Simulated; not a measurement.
What PBE and HSE06 cost for W32S63Cl

The system is a supercell of composition W32S63Cl. A run at the HSE06 level (96 atoms, 1×1×1 shifted k mesh) took 93 s, on one NVIDIA H100 GPU and 4 threads of an AMD EPYC 7R13 (Zen 3), building on an earlier run. Every run below took under five minutes.

Cell: 96 atoms, edges of 12.508, 12.508 and 12.165 Å, angles of 90°, 90° and 120°, 17.17 Å³ per atom. Single points with forces, run with an electronic-structure code. Settings: spin-polarised; total moment held. Each one ran with one NVIDIA H100 GPU and 4 threads of an AMD EPYC 7R13 (Zen 3).

Method  Basis                         k mesh         Gap (eV)  Largest force (eV/Å)  Net moment (μB)  Wall time  Notes
PBE     PAW (an earlier set), 420 eV  2×2×2 shifted  none      0.113                 1.00             37 s       started from an earlier run; also populations, field gradients and analysis of states
r²SCAN  PAW (an earlier set), 500 eV  1×1×1 shifted  0.07      0.301                 1.00             6.8 s
HSE06   PAW (an earlier set), 420 eV  1×1×1 shifted  –         0.535                 –                93 s       started from an earlier run; also populations, field gradients and analysis of states

No ratio to PBE is drawn for r²SCAN or HSE06, since the runs differ in settings. At one k point in this cell, the results of HSE06 may be off.

Each time is the wall time of a single run on a shared host, where other jobs can slow it. Other jobs may have used the GPU too. The program was a development build of December 2026, and later builds may differ in speed. With spin, its times can include a search for a lower state. Gaps lie between the cell's highest filled and lowest empty level on the k mesh. The results hold for the settings shown, and need not be converged.
